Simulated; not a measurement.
# C5H7NS: results and run times by method

C5H7NS (SMILES Cc1ccn(S)c1) has 14 atoms, and is taken here as neutral and with spin multiplicity 1. A run at the CCSD(T)/def2-SVP level (137 basis functions) needed 60 s, on 2 threads of an Intel Xeon at 2.5 GHz (Skylake/Cascade Lake). Every run below took under five minutes.

Neighbour distances include: N–S 1.71 Å, C–N 1.38 to 1.39 Å, C–C 1.38 to 1.50 Å, S–H 1.36 Å. Single points, computed with an electronic-structure code. Hardware for each run: 2 threads of an Intel Xeon at 2.5 GHz (Skylake/Cascade Lake).

| Method | Basis | Energy (hartree) | Correlation energy (hartree) | Wall time | Notes |
| --- | --- | --- | --- | --- | --- |
| MP2 | def2-TZVPP (326 functions) | −646.65309 | −1.19269 | 38 s | 11 frozen orbitals |
| CCSD(T) | def2-SVP (137 functions) | −646.10970 | −1.06018 | 60 s | 11 frozen orbitals |

No cost ratio is given, since the runs differ in settings.

Another geometry was used too. Neighbour distances include: N–S 1.70 Å, C–N 1.37 Å, C–C 1.36 to 1.49 Å, S–H 1.35 Å. Single point, computed with an electronic-structure code. Settings: def2-SVP (137 functions); no search from other starts. r²SCAN-D4 took 4.8 s on 2 threads of an Intel Xeon at 2.5 GHz (Skylake/Cascade Lake). Result: energy −647.17850 hartree, HOMO–LUMO gap 4.60 eV.

The CCSD(T)/def2-SVP run was launched with `dft run input.yaml --threads 2 --pin off --max-ram 5220MiB --events-out events.jsonl --progress --plain --runs-dir runs`.

Times are wall-clock times, each measured once on a shared host, where other jobs can slow it. The times of the program are those of a development build of December 2026. Unless noted, its times include a search for a lower state from other starts. Results belong to these settings; their convergence is not shown here.
